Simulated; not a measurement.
# The cost of calculations on C3H9NO

C3H9NO (SMILES COCCN) has 14 atoms, and is taken here as neutral and with spin multiplicity 1. A run at the CCSD(T)/def2-TZVPP level (281 basis functions) finished in 7.7 min, on 4 threads of an Arm Neoverse N1. Every run below took under ten minutes.

Neighbour distances include: C–O 1.40 to 1.41 Å, C–N 1.45 Å, C–C 1.52 Å, N–H 1.01 Å. Single points, computed with an electronic-structure code. Each one ran with 4 threads of an Arm Neoverse N1.

| Method | Basis | Energy (hartree) | Correlation energy (hartree) | HOMO–LUMO gap (eV) | Dipole (D) | Wall time | Notes |
| --- | --- | --- | --- | --- | --- | --- | --- |
| LDA | def2-TZVPP (281 functions) | −247.66820 | – | 5.49 | – | 2.5 s |  |
| revPBE-D4 | def2-TZVPP (281 functions) | −249.73792 | – | 5.59 | – | 3.9 s |  |
| B97M-V | def2-TZVPP (281 functions) | −249.75659 | – | 6.20 | – | 18 s |  |
| r²SCAN-D4 | def2-TZVPP (281 functions) | −249.64537 | – | 6.55 | 1.16 | 9.0 s | also forces |
| HSE06-D4 | def2-TZVPP (281 functions) | −249.49026 | – | 7.08 | – | 6.0 s |  |
| PBE0-D4 | def2-TZVPP (281 functions) | −249.50463 | – | 7.86 | – | 5.5 s |  |
| r²SCAN0-D4 | def2-TZVPP (281 functions) | −249.61804 | – | 8.53 | – | 9.0 s |  |
| PBE-QIDH | def2-TZVPP (281 functions) | −249.46429 | – | – | – | 11 s | 5 frozen orbitals |
| MP2 | def2-QZVPP (555 functions) | −249.28982 | −1.04694 | – | – | 54 s | 5 frozen orbitals |
| RPA@PBE | def2-TZVPP (281 functions) | −249.77498 | −1.59666 | – | – | 12 s | 5 frozen orbitals |
| CCSD(T) | def2-TZVPP (281 functions) | −249.29283 | −1.06202 | – | – | 7.7 min | 5 frozen orbitals |

On like hardware and at like settings, PBE-QIDH/def2-TZVPP took about 4.4 times as long as LDA/def2-TZVPP, RPA@PBE/def2-TZVPP about 4.6 times and CCSD(T)/def2-TZVPP about 180 times. No ratio to LDA/def2-TZVPP is drawn for r²SCAN-D4/def2-TZVPP or MP2/def2-QZVPP, since the runs differ in settings.

The CCSD(T)/def2-TZVPP run was launched with `dft run in.yaml --threads 4 --pin off --events-out ev --progress --plain --max-ram 10444MiB`.

Times are wall-clock times, each measured once on a shared host, where other jobs can slow it. The program was a development build of December 2026, and later builds may differ in speed. Unless noted, its times include a search for a lower state from other starts. Results belong to these settings; their convergence is not shown here.
